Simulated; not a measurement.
# Si35H42 at 2 levels of theory: results, times and hardware

Si35H42 has 77 atoms, and is taken here as neutral and with spin multiplicity 3, which need not be its ground state. A run at the PBE0-D4/def2-TZVP level (1547 basis functions) finished in 74 s, on one NVIDIA H100 GPU and 11 threads of an AMD EPYC 7R13 (Zen 3).

Neighbour distances: Si–Si 2.35 to 2.38 Å, Si–H 1.50 Å. Single points, computed with an electronic-structure code. Settings: def2-TZVP (1547 functions); unrestricted; no search from other starts; density fitting. Hardware for each run: one NVIDIA H100 GPU and 11 threads of an AMD EPYC 7R13 (Zen 3).

| Method | Energy (hartree) | Wall time | Notes |
| --- | --- | --- | --- |
| PBE-D4 | −10153.17892 | 39 s | started from an earlier run |
| PBE0-D4 | −10154.15218 | 74 s |  |

No cost ratio is given, since the runs differ in settings.

The PBE0-D4 run was launched with `dft run in.yaml --threads 11 --pin off --events-out ev --progress --plain --max-ram 174080MiB --backend cuda --devices 0, --max-vram 75GiB`.

Each time is the wall time of a single run on a host shared with other jobs, which makes it rough. The program was a development build of December 2026, and later builds may differ in speed. Results belong to these settings; their convergence is not shown here.
